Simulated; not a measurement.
# How long does r²SCAN take for CuSe?

The system is a crystal of composition CuSe. A relaxation of cell and atoms at the r²SCAN level (12 atoms, 12×12×2 k mesh) took 76 s, on 4 threads of an Intel Xeon 6975P-C (Granite Rapids). Every run below took under five minutes.

Starting cell: 12 atoms, space group P6_3/mmc, edges of 4.021, 4.021 and 17.485 Å, angles of 90°, 90° and 120°, 20.40 Å³ per atom. Relaxations of cell and atoms, run with an electronic-structure code. Settings: no spin polarisation.

| Method | Basis | k mesh | Relaxed volume (Å³/atom) | Gap (eV) | Wall time | Hardware |
| --- | --- | --- | --- | --- | --- | --- |
| PBEsol | PAW, 420 eV | 8×8×2 | 19.38 | none | 89 s | 4 threads, Arm Neoverse N1 |
| r²SCAN | PAW, 500 eV | 12×12×2 | 19.89 | none | 76 s | 4 threads, Intel Xeon 6975P-C (Granite Rapids) |

No cost ratio is given, since the runs differ in hardware and settings.

The r²SCAN run was launched with `dft run input.yaml --threads 4 --pin off --max-ram 10240MiB --backend cpu --events-out ev --progress --plain --runs-dir out`.

Each time is the wall time of a single run on a shared host, where other jobs can slow it. The program was a development build of December 2026, and later builds may differ in speed. The results hold for the settings shown, and need not be converged.
